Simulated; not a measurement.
# Ru3 at 9 levels of theory: results, times and hardware

Ru3 has 3 atoms, and is taken here as neutral and with spin multiplicity 1. A run at the RPA@PBE/def2-TZVP level (120 basis functions) needed 7.5 s, on 4 threads of an Arm Neoverse V2, building on an earlier run. Every run below took under a minute.

Neighbour distances: Ru–Ru 2.26 Å. Single points, run with an electronic-structure code. Settings: def2-TZVP (120 functions); no search from other starts; core potential; started from an earlier run. Hardware for each run: 4 threads of an Arm Neoverse V2.

| Method | Energy (hartree) | Correlation energy (hartree) | HOMO–LUMO gap (eV) | Wall time | Notes |
| --- | --- | --- | --- | --- | --- |
| PBE-D4 | −284.67668 | – | 0.03 | 1.6 s | also forces |
| revPBE-D4 | −284.78445 | – | 0.05 | 1.3 s |  |
| r²SCAN-D4 | −284.66531 | – | 0.34 | 2.5 s |  |
| HF | −281.97262 | – | 6.89 | 1.9 s |  |
| BHLYP-D4 | −284.07076 | – | 4.89 | 4.3 s |  |
| LC-ωPBE | −284.44090 | – | 7.13 | 3.8 s |  |
| ωB97M-V | −284.19112 | – | 6.63 | 22 s |  |
| MP2 | −283.50768 | −1.53507 | – | 7.5 s | no frozen orbitals |
| RPA@PBE | −284.02017 | −2.18830 | – | 7.5 s | no frozen orbitals |

No ratio to PBE-D4 is drawn for the higher levels, since the runs differ in settings.

The RPA@PBE run was launched with `dft run in.yaml --threads 4 --pin off --events-out ev --progress --plain --max-ram 3916MiB`.

Each time is the wall time of a single run on a shared host, where other jobs can slow it. The times of the program are those of a development build of December 2026. Results belong to these settings; their convergence is not shown here.
